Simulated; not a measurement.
# The cost of calculations on Si

The system is a periodic cell of composition Si. A run at the r²SCAN level (24 atoms, 1×1×1 shifted k mesh) took 16 s, on 2 threads of an AMD EPYC 7R13 (Zen 3). Every run below took under a minute.

Cell: 24 atoms, space group Fd-3m, edges of 7.683, 7.683 and 11.525 Å, angles of 60°, 20.04 Å³ per atom. Single points with forces, populations and analysis of states, computed with an electronic-structure code. Settings: a 1×1×1 shifted k mesh; no spin polarisation; symmetry off. Hardware for each run: 2 threads of an AMD EPYC 7R13 (Zen 3).
- PBEsol (plane waves to 420 eV with PAW; also stress): 4.4 s; gap 0.90 eV, largest force 0.246 eV/Å
- r²SCAN (plane waves to 500 eV with PAW): 16 s; gap 1.24 eV, largest force 0.244 eV/Å

No cost ratio is given, since the runs differ in settings.

The r²SCAN run was launched with `dft run in.yaml --threads 2 --pin off --max-ram 20900MiB --runs-dir r --events-out ev --progress --plain`.

Each time is the wall time of a single run on a shared host, where other jobs can slow it. The times of the program are those of a development build of December 2026. Gaps are read on the k mesh, which can miss the band edges. The 1×1×1 mesh is coarse, and a denser one would cost more. Results belong to these settings; their convergence is not shown here.
